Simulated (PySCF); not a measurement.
How long does PBE0 take for C5H5S2?

C5H5S2 (SMILES Cc1ccsc1[S-]) has 12 atoms, and is taken here with a charge of −1 and with spin multiplicity 1. An NMR calculation at the PBE0/pcSseg-1 level (158 basis functions) finished in 17 s in PySCF, on 1 thread of an Arm Neoverse V2. Every run below took under a minute.

Neighbour distances: C–S 1.68 to 1.78 Å, C–C 1.36 to 1.50 Å, C–H 1.07 to 1.09 Å. NMR calculations with field gradients and a triplet excitation, computed with PySCF 2.14.0 (with in-house routines). Settings: pcSseg-1 (158 functions); density fitting. Each one ran with 1 thread of an Arm Neoverse V2.

Method  Mean C shielding (ppm)  Mean H shielding (ppm)  HOMO–LUMO gap (eV)  Wall time
B97-D   75.6                    28.30                   2.87                24 s
PBE0    75.1                    28.11                   4.52                17 s

With matching settings and hardware, PBE0 took about 0.71 times as long as B97-D. A ratio under one can come from fewer iterations or a quieter host.

Times are wall-clock times, each measured once on a host shared with other jobs, which makes it rough. The results hold for the settings shown, and need not be converged.
